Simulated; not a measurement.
# The cost of calculations on TaWC

The system is a crystal of composition TaWC. A relaxation of cell and atoms at the r²SCAN level (9 atoms, 8×12×12 k mesh) needed 15 min, on 2 threads of an Intel Xeon 6975P-C (Granite Rapids).

Starting cell: 9 atoms, space group Cm, edges of 4.797, 5.335 and 5.335 Å, angles of 120°, 90° and 90°, 13.14 Å³ per atom. Relaxation of cell and atoms, run with an electronic-structure code. Settings: plane waves to 500 eV with PAW; an 8×12×12 k mesh; no spin polarisation. r²SCAN took 15 min on 2 threads of an Intel Xeon 6975P-C (Granite Rapids). Result: relaxed volume 13.09 Å³/atom, no gap.

Starting cell: 9 atoms, space group Cm, edges of 4.783, 5.308 and 5.308 Å, angles of 120°, 90° and 90°, 12.97 Å³ per atom. Relaxation of cell and atoms, run with an electronic-structure code. Further output: fields on a grid. Settings: plane waves to 420 eV with PAW; an 8×12×12 k mesh; no spin polarisation. PBEsol took 11 min on 2 threads of an Arm Neoverse V2. Result: relaxed volume 12.92 Å³/atom, no gap.

The r²SCAN run was launched with `dft run input.yaml --threads 2 --pin off --max-ram 5120MiB --backend cpu --events-out ev --progress --plain --runs-dir out`.

Times are wall-clock times, each measured once on a host shared with other jobs, which makes it rough. The times of the program are those of a development build of December 2026. Results belong to these settings; their convergence is not shown here.
